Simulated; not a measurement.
# Timings for CH5N3: CAM-B3LYP and PBE0

CH5N3 (SMILES N=C(N)N) has 9 atoms, and is taken here as neutral and with spin multiplicity 3, which need not be its ground state. A run at the PBE0-D3(BJ)-ATM/x2c-TZVPPall level (194 basis functions) finished in 8.0 s, on 2 threads of an Arm Neoverse V1. Every run below took under a minute.

Neighbour distances: C–N 1.27 to 1.39 Å, N–H 1.01 to 1.02 Å. Single points, computed with an electronic-structure code. Settings: unrestricted. Hardware for each run: 2 threads of an Arm Neoverse V1.
- CAM-B3LYP-D3(BJ) (pcseg-2, 190 functions): 21 s; energy −205.18130 hartree
- PBE0-D3(BJ)-ATM (x2c-TZVPPall, 194 functions; density fitting; also forces): 8.0 s; energy −205.14333 hartree, dipole 1.53 D

No cost ratio is given, since the runs differ in settings.

The PBE0-D3(BJ)-ATM/x2c-TZVPPall run was launched with `dft run in.yaml --threads 2 --pin off --events-out ev --progress --plain --max-ram 4352MiB`.

Each time is the wall time of a single run on a shared host, where other jobs can slow it. The times of the program are those of a development build of December 2026. Unless noted, its times include a search for a lower state from other starts. The results hold for the settings shown, and need not be converged.
